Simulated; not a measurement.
# The cost of calculations on Zr3TiO8

The system is a crystal of composition Zr3TiO8. A relaxation of cell and atoms at the r²SCAN level (12 atoms, 6×6×6 k mesh) took 2.5 min, on 2 threads of an Arm Neoverse V2.

Starting cell: 12 atoms, space group Immm, edges of 5.758 Å, angles of 107.8°, 107.8° and 112.9°, 12.22 Å³ per atom. Relaxation of cell and atoms, computed with an electronic-structure code. Settings: plane waves to 500 eV with PAW; a 6×6×6 k mesh; no spin polarisation. r²SCAN took 2.5 min on 2 threads of an Arm Neoverse V2. Result: relaxed volume 12.23 Å³/atom, gap 2.96 eV.

Starting cell: 12 atoms, space group Immm, edges of 5.794 Å, angles of 107.6°, 107.6° and 113.2°, 12.44 Å³ per atom. Relaxation of cell and atoms, run with an electronic-structure code. Settings: plane waves to 420 eV with PAW; a 6×6×6 k mesh; no spin polarisation. PBE took 2.9 min on 2 threads of an Intel Xeon at 2.7 GHz. Result: relaxed volume 12.46 Å³/atom, gap 2.52 eV.

The r²SCAN run was launched with `dft run input.yaml --threads 2 --pin off --max-ram 5120MiB --backend cpu --events-out ev --progress --plain --runs-dir out`.

Times are wall-clock times, each measured once on a host shared with other jobs, which makes it rough. The program was a development build of December 2026, and later builds may differ in speed. Gaps are read on the k mesh, which can miss the band edges. Results belong to these settings; their convergence is not shown here.
